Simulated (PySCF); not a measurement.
# C4H2FOS at 3 levels of theory: results, times and hardware

C4H2FOS (SMILES Fc1ccc([S-])o1) has 9 atoms, and is taken here with a charge of −1 and with spin multiplicity 1. An NMR calculation at the PBE0/pcSseg-1 level (136 basis functions) needed 12 s in PySCF, on 1 thread of an Arm Neoverse V2.

Neighbour distances include: C–S 1.68 Å, C–F 1.36 Å, C–O 1.34 to 1.38 Å, C–C 1.35 to 1.42 Å. NMR calculations with field gradients, computed with PySCF 2.14.0 (with in-house routines). Settings: density fitting. Each run used 1 thread of an Arm Neoverse V2.

| Method | Basis | Mean C shielding (ppm) | Mean H shielding (ppm) | HOMO–LUMO gap (eV) | Wall time | Notes |
| --- | --- | --- | --- | --- | --- | --- |
| CAM-B3LYP | pcSseg-1 (136 functions) | 50.1 | 26.81 | 7.51 | 16 s |  |
| PBE0 | pcSseg-1 (136 functions) | 56.8 | 26.74 | 5.27 | 12 s |  |
| ωB97X | 6-31G (71 functions) | 78.1 | 28.32 | 9.55 | 10 s | also fields on a grid |

No ratio to CAM-B3LYP/pcSseg-1 is drawn for PBE0/pcSseg-1 or ωB97X/6-31G, since the runs differ in settings.

Times are wall-clock times, each measured once on a host shared with other jobs, which makes it rough. The results hold for the settings shown, and need not be converged.
